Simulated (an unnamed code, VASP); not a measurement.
# How long does r²SCAN take for RbK2F3?

The system is a crystal of composition RbK2F3. A relaxation of cell and atoms at the r²SCAN+rVV10 level (6 atoms, 6×6×4 k mesh) finished in 1.7 min in the unnamed code, on 2 threads of an AMD EPYC 7R13 (Zen 3).

Starting cell: 6 atoms, space group P-6m2, edges of 4.379, 4.379 and 8.883 Å, angles of 90°, 90° and 120°, 24.58 Å³ per atom. Relaxation of cell and atoms, run with the unnamed code. Settings: plane waves to 500 eV with PAW; a 6×6×4 k mesh; no spin polarisation. r²SCAN+rVV10 took 1.7 min on 2 threads of an AMD EPYC 7R13 (Zen 3). Result: relaxed volume 19.71 Å³/atom, gap 2.25 eV.

The cell is the same as at the start above. Single point with forces and stress, run with VASP 6.6.1. Settings: plane waves to 600 eV with PAW (F, K_sv, Rb_sv); a 6×6×4 k mesh; no spin polarisation; PBEsol. Result: gap 0.58 eV, pressure 0.0 GPa, largest force 0.064 eV/Å.

The r²SCAN+rVV10 run was launched with `dft run input.yaml --threads 2 --pin off --max-ram 29491MiB --backend cpu --events-out ev --progress --plain --runs-dir out`.

Times are wall-clock times, each measured once on a shared host, where other jobs can slow it. The times of the unnamed code are those of a development build of December 2026. Gaps are read on the k mesh, which can miss the band edges. Results belong to these settings; their convergence is not shown here.
